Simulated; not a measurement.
# C6H9Cl: results and run times by method

C6H9Cl (SMILES C=CC1CCC1Cl) has 16 atoms, and is taken here as neutral and with spin multiplicity 1. A run at the CCSD(T)/def2-SVP level (147 basis functions) took 44 s, on 2 threads of an Intel Xeon Platinum 8259CL (Cascade Lake). Every run below took under a minute.

Neighbour distances: C–Cl 1.79 Å, C–C 1.34 to 1.56 Å, C–H 1.09 to 1.10 Å. Single points, run with an electronic-structure code. Each one ran with 2 threads of an Intel Xeon Platinum 8259CL (Cascade Lake).

| Method | Basis | Energy (hartree) | Correlation energy (hartree) | Wall time | Notes |
| --- | --- | --- | --- | --- | --- |
| MP2 | def2-TZVPP (354 functions) | −693.18458 | −1.18825 | 21 s | 11 frozen orbitals |
| CCSD(T) | def2-SVP (147 functions) | −692.65004 | −1.06593 | 44 s | 11 frozen orbitals |

No ratio is drawn from the two times, since the runs differ in settings.

Another geometry was used too. Neighbour distances: C–Cl 1.77 Å, C–C 1.32 to 1.55 Å, C–H 1.08 to 1.09 Å. Single point, run with an electronic-structure code. Settings: def2-SVP (147 functions); no search from other starts. r²SCAN-D4 took 3.3 s on 2 threads of an Intel Xeon Platinum 8259CL (Cascade Lake). Result: energy −693.71691 hartree, HOMO–LUMO gap 5.85 eV.

The CCSD(T)/def2-SVP run was launched with `dft run input.yaml --threads 2 --pin off --max-ram 5220MiB --events-out events.jsonl --progress --plain --runs-dir runs`.

Times are wall-clock times, each measured once on a host shared with other jobs, which makes it rough. The times of the program are those of a development build of December 2026. Unless noted, its times include a search for a lower state from other starts. The results hold for the settings shown, and need not be converged.
